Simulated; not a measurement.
C2H6ClSi: results and run times by method

C2H6ClSi (SMILES C1C[Cl+][SiH2]1) has 10 atoms, and is taken here with a charge of +1 and with spin multiplicity 1. A run at the r²SCAN-D4/def2-SVP level (94 basis functions) needed 1.8 s, on 2 threads of an Arm Neoverse V1. Every run below took under ten seconds.

Neighbour distances include: Si–Cl 2.31 Å, C–Cl 1.80 Å, Si–C 1.91 Å, C–C 1.53 Å. Single points, computed with an electronic-structure code. Hardware for each run: 2 threads of an Arm Neoverse V1.

Method     Basis                    Energy (hartree)  Wall time  Notes
r²SCAN-D4  def2-SVP (94 functions)  −828.81775        1.8 s      no search from other starts
HF         STO-3G (34 functions)    −818.30561        0.16 s

No ratio is drawn from the two times, since the runs differ in settings.

The r²SCAN-D4/def2-SVP run was launched with:
    dft run input.yaml --threads 2 --pin off --max-ram 4350MiB --events-out events.jsonl --progress --plain --runs-dir runs

Each time is the wall time of a single run on a shared host, where other jobs can slow it. The program was a development build of December 2026, and later builds may differ in speed. Unless noted, its times include a search for a lower state from other starts. Results belong to these settings; their convergence is not shown here.
